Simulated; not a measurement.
# How long does CCSD(T) take for CH4NO?

CH4NO has 7 atoms, and is taken here as neutral and with spin multiplicity 2. A run at the CCSD(T)/def2-TZVPP level (149 basis functions) finished in 68 s, on 2 threads of an Arm Neoverse V2.

Neighbour distances: N–O 1.42 Å, C–O 1.35 Å, N–H 1.02 Å, C–H 1.08 Å. Single points, computed with an electronic-structure code. Settings: unrestricted. Hardware for each run: 2 threads of an Arm Neoverse V2.

| Method | Basis | Energy (hartree) | Correlation energy (hartree) | Wall time | Notes |
| --- | --- | --- | --- | --- | --- |
| LDA | def2-TZVPP (149 functions) | −169.06265 | – | 0.85 s |  |
| PBE-D4 | def2-TZVPP (149 functions) | −170.23702 | – | 1.7 s |  |
| B97M-V | def2-TZVPP (149 functions) | −170.39236 | – | 8.0 s |  |
| r²SCAN-D4 | def2-TZVPP (149 functions) | −170.33925 | – | 3.7 s |  |
| HF | STO-3G (19 functions) | −167.20661 | – | 0.10 s |  |
| B3LYP-D4 | def2-TZVPP (149 functions) | −170.43943 | – | 2.1 s |  |
| PBE0-D4 | def2-TZVPP (149 functions) | −170.23987 | – | 2.1 s |  |
| ωB97M-V | def2-TZVPP (149 functions) | −170.36085 | – | 7.5 s |  |
| B2PLYP | def2-TZVPP (149 functions) | −170.29847 | – | 3.6 s | 3 frozen orbitals |
| MP2 | def2-QZVPP (291 functions) | −170.10910 | −0.64272 | 11 s | 3 frozen orbitals |
| RPA@PBE | def2-TZVPP (149 functions) | −170.39334 | −0.97093 | 3.2 s | 3 frozen orbitals |
| CCSD(T) | def2-TZVPP (149 functions) | −170.10504 | −0.64681 | 68 s | 3 frozen orbitals |

No ratio to PBE-D4/def2-TZVPP is drawn for the higher levels, because of different settings or searches for a lower state.

The CCSD(T)/def2-TZVPP run was launched with `dft run in.yaml --threads 2 --pin off --events-out ev --progress --plain --max-ram 4352MiB`.

Each time is the wall time of a single run on a host shared with other jobs, which makes it rough. The times of the program are those of a development build of December 2026. Unless noted, its times include a search for a lower state from other starts. Results belong to these settings; their convergence is not shown here.
